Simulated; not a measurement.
# How long does r²SCAN take for C2H4FNaSi?

C2H4FNaSi has 9 atoms, and is taken here as neutral and with spin multiplicity 1. A run at the r²SCAN-D4/def2-SVP level (95 basis functions) needed 1.5 s, on 2 threads of an Intel Xeon at 2.7 GHz.

Neighbour distances include: Na–Si 3.32 Å, Si–F 1.66 Å, Si–C 1.84 to 1.87 Å, Na–C 2.31 Å. Single points, computed with an electronic-structure code. Hardware for each run: 2 threads of an Intel Xeon at 2.7 GHz.

| Method | Basis | Energy (hartree) | Wall time | Notes |
| --- | --- | --- | --- | --- |
| r²SCAN-D4 | def2-SVP (95 functions) | −629.80206 | 1.5 s | no search from other starts |
| HF | STO-3G (37 functions) | −620.53965 | 0.20 s |  |

No cost ratio is given, since the runs differ in settings.

The r²SCAN-D4/def2-SVP run was launched with `dft run input.yaml --threads 2 --pin off --max-ram 4350MiB --events-out events.jsonl --progress --plain --runs-dir runs`.

Each time is the wall time of a single run on a host shared with other jobs, which makes it rough. The times of the program are those of a development build of December 2026. Unless noted, its times include a search for a lower state from other starts. Results belong to these settings; their convergence is not shown here.
